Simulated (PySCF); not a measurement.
# C5H7NO2 at 2 levels of theory: results, times and hardware

C5H7NO2 (SMILES [H]N=CC(=C)C(=O)OC) has 15 atoms, and is taken here as neutral and with spin multiplicity 1. An NMR calculation at the PBE0/pcSseg-1 level (171 basis functions) finished in 17 s in PySCF, on 1 thread of an Arm Neoverse V2.

Neighbour distances include: C–O 1.21 to 1.42 Å, C–N 1.26 Å, C–C 1.34 to 1.49 Å, N–H 1.02 Å. NMR calculations, computed with PySCF 2.14.0 (with in-house routines). Settings: pcSseg-1 (171 functions); density fitting. Hardware for each run: 1 thread of an Arm Neoverse V2.
- BLYP: 27 s; mean C shielding 44.1 ppm, mean H shielding 25.17 ppm, HOMO–LUMO gap 3.12 eV
- PBE0 (also field gradients): 17 s; mean C shielding 51.6 ppm, mean H shielding 24.98 ppm, HOMO–LUMO gap 5.60 eV

No ratio is drawn from the two times, since the runs differ in settings.

Times are wall-clock times, each measured once on a shared host, where other jobs can slow it. Results belong to these settings; their convergence is not shown here.
